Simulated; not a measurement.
# NaS at 3 levels of theory: results, times and hardware

The system is a crystal of composition NaS. A relaxation of cell and atoms at the r²SCAN level (12 atoms, 6×6×6 k mesh) took 5.2 min, on 1 thread of a virtual AMD Turin (Zen 5). Every run below took under ten minutes.

Starting cell: 12 atoms, space group P-62m, edges of 7.568, 7.568 and 5.347 Å, angles of 90°, 90° and 120°, 22.10 Å³ per atom. Relaxations of cell and atoms, run with an electronic-structure code. Settings: no spin polarisation.

| Method | Basis | k mesh | Relaxed volume (Å³/atom) | Gap (eV) | Wall time | Hardware |
| --- | --- | --- | --- | --- | --- | --- |
| PBE | PAW, 420 eV | 6×6×6 | 22.97 | 0.83 | 2.7 min | 1 thread, Intel Xeon Platinum 8259CL (Cascade Lake) |
| PBEsol | PAW, 420 eV | 6×6×4 | 22.04 | 0.74 | 29 s | 4 threads, Intel Xeon Platinum 8175M (Skylake) |
| r²SCAN | PAW, 500 eV | 6×6×6 | 22.30 | 1.19 | 5.2 min | 1 thread, virtual AMD Turin (Zen 5) |

No ratio to PBE is drawn for r²SCAN, since the runs differ in hardware and settings.

The r²SCAN run was launched with `dft run input.yaml --threads 1 --pin off --max-ram 3072MiB --backend cpu --events-out ev --progress --plain --runs-dir out`.

Times are wall-clock times, each measured once on a shared host, where other jobs can slow it. The times of the program are those of a development build of December 2026. Gaps are read on the k mesh, which can miss the band edges. Results belong to these settings; their convergence is not shown here.
